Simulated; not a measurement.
# C5H4FNS at 2 levels of theory: results, times and hardware

C5H4FNS (SMILES FC=Cc1cnsc1) has 12 atoms, and is taken here as neutral and with spin multiplicity 1. A run at the r²SCAN-D4/def2-SVP level (136 basis functions) needed 2.1 s, on 4 threads of an Arm Neoverse V1. Every run below took under ten seconds.

Neighbour distances include: N–S 1.63 Å, C–S 1.71 Å, C–F 1.34 Å, C–N 1.30 Å. Single points, computed with an electronic-structure code. Each run used 4 threads of an Arm Neoverse V1.

| Method | Basis | Energy (hartree) | Wall time | Notes |
| --- | --- | --- | --- | --- |
| r²SCAN-D4 | def2-SVP (136 functions) | −745.08606 | 2.1 s | no search from other starts |
| HF | STO-3G (48 functions) | −734.23612 | 0.20 s |  |

No ratio is drawn from the two times, since the runs differ in settings.

The r²SCAN-D4/def2-SVP run was launched with `dft run input.yaml --threads 4 --pin off --max-ram 7830MiB --events-out events.jsonl --progress --plain --runs-dir runs`.

Each time is the wall time of a single run on a host shared with other jobs, which makes it rough. The program was a development build of December 2026, and later builds may differ in speed. Unless noted, its times include a search for a lower state from other starts. The results hold for the settings shown, and need not be converged.
